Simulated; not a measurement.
# Timings for C6H8O3: PBE, PBE0 and more

C6H8O3 (SMILES O=C1CCCCC(=O)O1) has 17 atoms, and is taken here as neutral and with spin multiplicity 1. A geometry optimisation at the PBE0-D4/def2-TZVP level (327 basis functions) finished in 67 s, on 4 threads of an AMD EPYC 9R14 (Zen 4). Every run below took under five minutes.

Neighbour distances at the start: C–O 1.20 to 1.39 Å, C–C 1.52 to 1.54 Å, C–H 1.11 Å. Geometry optimisations, run with an electronic-structure code.

| Method | Basis | Energy (hartree) | Dipole (D) | Wall time | Hardware |
| --- | --- | --- | --- | --- | --- |
| PBE-D4 | def2-SVP (166 functions) | −458.29383 | 4.46 | 17 s | 4 threads, Intel Xeon Platinum 8259CL (Cascade Lake) |
| HF | 6-31G* (151 functions) | −456.47905 | 5.13 | 24 s | 4 threads, Intel Xeon Platinum 8259CL (Cascade Lake) |
| PBE0-D4 | def2-TZVP (327 functions) | −458.82373 | 4.74 | 67 s | 4 threads, AMD EPYC 9R14 (Zen 4) |

No ratio to PBE-D4/def2-SVP is drawn for PBE0-D4/def2-TZVP, since the runs differ in hardware and settings.

The PBE0-D4/def2-TZVP run was launched with `dft run input.yaml --threads 4 --pin off --max-ram 10240MiB --backend cpu --events-out ev --progress --plain --runs-dir out`.

Each time is the wall time of a single run on a host shared with other jobs, which makes it rough. The program was a development build of December 2026, and later builds may differ in speed. Unless noted, its times include a search for a lower state from other starts. Results belong to these settings; their convergence is not shown here.
